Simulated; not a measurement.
# Ru12O23 at 3 levels of theory: results, times and hardware

The system is a supercell of composition Ru12O23. A run at the r²SCAN level (35 atoms, 3×3×2 k mesh) took 39 s, on one NVIDIA H100 GPU and 2 threads of an AMD EPYC 7R13 (Zen 3).

Cell: 35 atoms, edges of 6.397, 6.397 and 9.355 Å, angles of 90°, 10.94 Å³ per atom. Single points with forces, run with an electronic-structure code. Settings: a 3×3×2 k mesh; no spin polarisation. Each one ran with one NVIDIA H100 GPU and 2 threads of an AMD EPYC 7R13 (Zen 3).
- LDA (plane waves to 420 eV with PAW): 25 s; no gap, largest force 0.162 eV/Å
- PBEsol (plane waves to 420 eV with PAW): 44 s; no gap, largest force 0.099 eV/Å
- r²SCAN (plane waves to 500 eV with PAW): 39 s; no gap, largest force 0.329 eV/Å

No ratio to LDA is drawn for r²SCAN, since the runs differ in settings. A busy host probably lengthened the runs of LDA, PBEsol and r²SCAN.

Each time is the wall time of a single run on a host shared with other jobs, which makes it rough. Other jobs may have used the GPU too. The program was a development build of December 2026, and later builds may differ in speed. The results hold for the settings shown, and need not be converged.
